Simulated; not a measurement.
# AlGe2HCl at 2 levels of theory: results, times and hardware

AlGe2HCl (SMILES [Cl][Al+][GeH]=[Ge]) has 5 atoms, and is taken here with a charge of +1 and with spin multiplicity 3, which need not be its ground state. A run at the r²SCAN-D4/def2-SVP level (105 basis functions) took 16 s, on 1 thread of an Intel Xeon at 2.5 GHz (Skylake/Cascade Lake). Every run below took under a minute.

Neighbour distances: Ge–Ge 2.42 Å, Al–Ge 2.50 Å, Al–Cl 2.00 Å, Ge–H 1.59 Å. Single points, computed with an electronic-structure code. Settings: unrestricted. Each run used 1 thread of an Intel Xeon at 2.5 GHz (Skylake/Cascade Lake).
- r²SCAN-D4 (def2-SVP, 105 functions; no search from other starts): 16 s; energy −4856.17251 hartree
- HF (STO-3G, 55 functions): 20 s; energy −4797.53805 hartree

No cost ratio is given, since the runs differ in settings.

The r²SCAN-D4/def2-SVP run was launched with `dft run input.yaml --threads 1 --pin off --max-ram 2610MiB --events-out events.jsonl --progress --plain --runs-dir runs`.

Times are wall-clock times, each measured once on a shared host, where other jobs can slow it. The times of the program are those of a development build of December 2026. Unless noted, its times include a search for a lower state from other starts. The results hold for the settings shown, and need not be converged.
